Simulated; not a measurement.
# The cost of calculations on C2H3BOS

C2H3BOS has 8 atoms, and is taken here as neutral and with spin multiplicity 1. A run at the r²SCAN-D4/def2-SVP level (89 basis functions) finished in 5.4 s, on 2 threads of an Intel Xeon at 2.5 GHz (Skylake/Cascade Lake). Every run below took under ten seconds.

Neighbour distances include: C–O 1.29 Å, C–C 1.37 Å, B–C 1.42 Å, O–H 1.03 Å. No bond of normal length joins C2H3BO and S, which come within 1.90 Å. Single points, run with an electronic-structure code. Hardware for each run: 2 threads of an Intel Xeon at 2.5 GHz (Skylake/Cascade Lake).

| Method | Basis | Energy (hartree) | Wall time | Notes |
| --- | --- | --- | --- | --- |
| r²SCAN-D4 | def2-SVP (89 functions) | −575.63421 | 5.4 s | no search from other starts |
| HF | STO-3G (32 functions) | −567.58171 | 0.98 s |  |

No ratio is drawn from the two times, since the runs differ in settings.

The r²SCAN-D4/def2-SVP run was launched with `dft run input.yaml --threads 2 --pin off --max-ram 4350MiB --events-out events.jsonl --progress --plain --runs-dir runs`.

Times are wall-clock times, each measured once on a shared host, where other jobs can slow it. The program was a development build of December 2026, and later builds may differ in speed. Unless noted, its times include a search for a lower state from other starts. The results hold for the settings shown, and need not be converged.
